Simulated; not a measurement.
# Timings for GaAlBSiH3: HF and r²SCAN

GaAlBSiH3 has 7 atoms, and is taken here as neutral and with spin multiplicity 1. A run at the r²SCAN-D4/def2-SVP level (97 basis functions) finished in 3.3 s, on 1 thread of an Arm Neoverse V2. Every run below took under ten seconds.

Neighbour distances: Ga–B 2.15 Å, Al–Si 2.44 Å, B–Si 1.86 Å, Al–H 1.57 to 1.75 Å. Single points, run with an electronic-structure code. Each run used 1 thread of an Arm Neoverse V2.

| Method | Basis | Energy (hartree) | Wall time | Notes |
| --- | --- | --- | --- | --- |
| r²SCAN-D4 | def2-SVP (97 functions) | −2482.71482 | 3.3 s | no search from other starts |
| HF | STO-3G (44 functions) | −2451.25927 | 2.8 s |  |

No ratio is drawn from the two times, since the runs differ in settings.

The r²SCAN-D4/def2-SVP run was launched with `dft run input.yaml --threads 1 --pin off --max-ram 2610MiB --events-out events.jsonl --progress --plain --runs-dir runs`.

Each time is the wall time of a single run on a host shared with other jobs, which makes it rough. The program was a development build of December 2026, and later builds may differ in speed. Unless noted, its times include a search for a lower state from other starts. Results belong to these settings; their convergence is not shown here.
